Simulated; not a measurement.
# How long does HSE06 take for InAl2N3?

The system is a crystal of composition InAl2N3. A run at the HSE06 level (6 atoms, 6×6×6 k mesh) needed 3.6 min, on one NVIDIA H100 GPU and 2 threads of an AMD EPYC 7R13 (Zen 3). Every run below took under five minutes.

Cell: 6 atoms, space group Imm2, edges of 5.605 Å, angles of 146.7°, 59.9° and 131.8°, 11.91 Å³ per atom. Single points with forces and stress, computed with an electronic-structure code. Settings: no spin polarisation.
- PBE (plane waves to 420 eV with PAW; 10×10×10 mesh; also bands on a path): 14 s on 2 threads of an AMD EPYC 7R13 (Zen 3); gap 1.77 eV, pressure 4.4 GPa, largest force 0.055 eV/Å
- r²SCAN (plane waves to 500 eV with PAW; 8×8×8 mesh): 18 s on 2 threads of an Arm Neoverse V1; gap 2.19 eV, pressure 0.0 GPa, largest force 0.001 eV/Å
- HSE06 (plane waves to 420 eV with PAW; 6×6×6 mesh; also bands on a path): 3.6 min on one NVIDIA H100 GPU and 2 threads of an AMD EPYC 7R13 (Zen 3); gap 2.92 eV, pressure −1.0 GPa, largest force 0.150 eV/Å
- PBE0 (plane waves to 420 eV with PAW; 6×6×6 mesh; also bands on a path and fields on a grid): 2.1 min on one NVIDIA H100 GPU and 2 threads of an AMD EPYC 7R13 (Zen 3); gap 3.62 eV, pressure −1.1 GPa, largest force 0.154 eV/Å

No ratio to PBE is drawn for r²SCAN, HSE06 or PBE0, since the runs differ in hardware and settings.

Starting cell: 6 atoms, space group Imm2, edges of 5.651 Å, angles of 146.7°, 59.9° and 131.8°, 12.20 Å³ per atom. Relaxation of cell and atoms, run with an electronic-structure code. Further output: fields on a grid. Settings: plane waves to 500 eV with PAW; an 8×8×8 k mesh; no spin polarisation. r²SCAN took 65 s on 2 threads of an AMD EPYC 7R13 (Zen 3). Result: relaxed volume 11.91 Å³/atom, gap 2.19 eV.

The r²SCAN (relaxation) run was launched with `dft run input.yaml --threads 2 --pin off --max-ram 29491MiB --backend cpu --events-out ev --progress --plain --runs-dir out`.

Each time is the wall time of a single run on a shared host, where other jobs can slow it. Other jobs may have used the GPU too. The program was a development build of December 2026, and later builds may differ in speed. Gaps are read on the k mesh, which can miss the band edges. The results hold for the settings shown, and need not be converged.
